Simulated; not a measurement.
Timings for B32P31: PBEsol and HSE06

The system is a supercell of composition B32P31 with a charge of +3 per cell. A run at the HSE06 level (63 atoms, 1×1×1 shifted k mesh) finished in 8.2 s, on one NVIDIA GB200 GPU and 8 threads of an Arm Neoverse V2.

Cell: 63 atoms, edges of 9.040 Å, angles of 90°, 11.73 Å³ per atom. Single point with forces, populations and analysis of states, computed with an electronic-structure code. Settings: plane waves to 420 eV with PAW; a 1×1×1 shifted k mesh; no spin polarisation; symmetry off. HSE06 took 8.2 s on one NVIDIA GB200 GPU and 8 threads of an Arm Neoverse V2. Result: largest force 0.192 eV/Å.

At one k point in this cell, the results of HSE06 may be off.

Starting cell: 63 atoms, edges of 9.040 Å, angles of 90°, 11.73 Å³ per atom. Its atoms' positions may differ from those above. Relaxation of the atoms, run with an electronic-structure code. Further output: populations. Settings: plane waves to 420 eV with PAW; a 1×1×1 shifted k mesh; no spin polarisation; symmetry off. PBEsol took 2.3 s on one NVIDIA GB200 GPU and 8 threads of an Arm Neoverse V2. Result: gap 0.17 eV.

The HSE06 run was launched with:
    dft run in.yaml --threads 8 --pin off --max-ram 118750MiB --runs-dir r --events-out ev --progress --plain --backend cuda --devices 0, --max-vram 170GiB

Times are wall-clock times, each measured once on a host shared with other jobs, which makes it rough. Other jobs may have used the GPU too. The times of the program are those of a development build of December 2026. Gaps lie between the cell's highest filled and lowest empty level on the k mesh. Results belong to these settings; their convergence is not shown here.
